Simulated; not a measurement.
# Timings for CH3FGaS: HF and r²SCAN

CH3FGaS has 7 atoms, and is taken here with a charge of +1 and with spin multiplicity 3, which need not be its ground state. A run at the r²SCAN-D4/def2-SVP level (93 basis functions) took 1.6 s, on 2 threads of an Intel Xeon 6975P-C (Granite Rapids).

Neighbour distances: Ga–F 1.79 Å, C–S 1.75 Å, C–H 1.09 to 1.10 Å. No bond of normal length joins CH3S and GaF, which come within 2.65 Å. Single points, computed with an electronic-structure code. Settings: unrestricted. Each run used 2 threads of an Intel Xeon 6975P-C (Granite Rapids).

| Method | Basis | Energy (hartree) | Wall time | Notes |
| --- | --- | --- | --- | --- |
| r²SCAN-D4 | def2-SVP (93 functions) | −2461.92405 | 1.6 s | no search from other starts |
| HF | STO-3G (40 functions) | −2431.15673 | 3.9 s |  |

No ratio is drawn from the two times, since the runs differ in settings.

The r²SCAN-D4/def2-SVP run was launched with `dft run input.yaml --threads 2 --pin off --max-ram 4350MiB --events-out events.jsonl --progress --plain --runs-dir runs`.

Each time is the wall time of a single run on a shared host, where other jobs can slow it. The times of the program are those of a development build of December 2026. Unless noted, its times include a search for a lower state from other starts. Results belong to these settings; their convergence is not shown here.
